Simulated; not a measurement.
# How long does RPA@PBE take for GeF3?

GeF3 has 4 atoms, and is taken here with a charge of +1 and with spin multiplicity 3, which need not be its ground state. A run at the RPA@PBE/cc-pVDZ level (69 basis functions) took 15 s, on 1 thread of an AMD EPYC 7R13 (Zen 3). Every run below took under a minute.

Neighbour distances: Ge–F 1.72 Å. Single points, run with an electronic-structure code. Settings: cc-pVDZ (69 functions); unrestricted. Each run used 1 thread of an AMD EPYC 7R13 (Zen 3).

| Method | Energy (hartree) | Correlation energy (hartree) | Wall time | Notes |
| --- | --- | --- | --- | --- |
| LDA | −2371.00239 | – | 6.0 s |  |
| PBE | −2375.48238 | – | 12 s |  |
| r²SCAN | −2375.93172 | – | 33 s | also forces |
| HF | −2373.22124 | – | 12 s |  |
| B3LYP | −2376.08672 | – | 5.5 s |  |
| PBE0 | −2375.49616 | – | 8.0 s | also forces |
| ωB97M-V | −2375.84610 | – | 30 s | also forces |
| B2PLYP | −2375.39709 | – | 21 s | 17 frozen orbitals |
| RPA@PBE | −2374.13139 | −1.05447 | 15 s | 17 frozen orbitals |

No ratio to PBE is drawn for the higher levels, because of different settings or searches for a lower state.

The RPA@PBE run was launched with `dft run in.yaml --threads 1 --pin off --events-out ev --progress --plain --max-ram 4096MiB --backend cpu`.

Times are wall-clock times, each measured once on a shared host, where other jobs can slow it. The program was a development build of December 2026, and later builds may differ in speed. Unless noted, its times include a search for a lower state from other starts. The results hold for the settings shown, and need not be converged.
